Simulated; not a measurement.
# GaSiH4Cl at 2 levels of theory: results, times and hardware

GaSiH4Cl (SMILES [SiH2+][GaH2-][Cl]) has 7 atoms, and is taken here as neutral and with spin multiplicity 1. A run at the r²SCAN-D4/def2-SVP level (88 basis functions) finished in 1.3 s, on 2 threads of an Arm Neoverse V2. Every run below took under ten seconds.

Neighbour distances: Ga–Cl 2.07 Å, Ga–Si 2.50 Å, Ga–H 1.56 to 1.60 Å, Si–H 1.48 to 1.49 Å. Single points, run with an electronic-structure code. Each one ran with 2 threads of an Arm Neoverse V2.

| Method | Basis | Energy (hartree) | Wall time | Notes |
| --- | --- | --- | --- | --- |
| r²SCAN-D4 | def2-SVP (88 functions) | −2676.37223 | 1.3 s | no search from other starts |
| HF | STO-3G (40 functions) | −2643.38158 | 0.16 s |  |

No cost ratio is given, since the runs differ in settings.

The r²SCAN-D4/def2-SVP run was launched with `dft run input.yaml --threads 2 --pin off --max-ram 4350MiB --events-out events.jsonl --progress --plain --runs-dir runs`.

Times are wall-clock times, each measured once on a shared host, where other jobs can slow it. The program was a development build of December 2026, and later builds may differ in speed. Unless noted, its times include a search for a lower state from other starts. The results hold for the settings shown, and need not be converged.
